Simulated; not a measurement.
Timings for Hf3N3: PBE, CCSD(T) and more

Hf3N3 has 6 atoms, and is taken here as neutral and with spin multiplicity 2. A run at the CCSD(T)/def2-SVP level (138 basis functions) needed 6.3 min, on 4 threads of an Arm Neoverse V1, building on an earlier run. Every run below took under ten minutes.

Neighbour distances: Hf–Hf 2.78 to 2.92 Å, Hf–N 1.91 to 2.19 Å, N–N 1.39 Å. Single points, run with an electronic-structure code. Settings: unrestricted; no search from other starts; core potential; started from an earlier run. Each one ran with 4 threads of an Arm Neoverse V1.

Method     Basis                      Energy (hartree)  Correlation energy (hartree)  Dipole (D)  Wall time  Notes
BLYP-D4    def2-TZVP (213 functions)  −308.28112        –                             –           11 s
PBE-D4     def2-TZVP (213 functions)  −308.26525        –                             –           11 s
r²SCAN-D4  def2-TZVP (213 functions)  −308.33129        –                             1.96        29 s       also forces
PBE0-D4    def2-TZVP (213 functions)  −308.12161        –                             –           34 s
ωB97M-V    def2-TZVP (213 functions)  −308.03312        –                             –           2.3 min
MP2        def2-TZVP (213 functions)  −307.22820        −1.49657                      –           13 s       3 frozen orbitals
RPA@PBE    def2-TZVP (213 functions)  −307.77987        −2.18760                      –           19 s       3 frozen orbitals
CCSD(T)    def2-SVP (138 functions)   −306.73284        −1.25833                      –           6.3 min    3 frozen orbitals

No ratio to PBE-D4/def2-TZVP is drawn for the higher levels, because of different settings or a start from an earlier run. ⟨S²⟩ of the unrestricted determinant reaches 1.93, against 0.75 for a pure spin state. The T1 diagnostic reaches 0.063, so coupled cluster is less dependable here than usual.

The CCSD(T)/def2-SVP run was launched with:
    dft run in.yaml --threads 4 --pin off --events-out ev --progress --plain --max-ram 8704MiB

Each time is the wall time of a single run on a host shared with other jobs, which makes it rough. The times of the program are those of a development build of December 2026. Results belong to these settings; their convergence is not shown here.
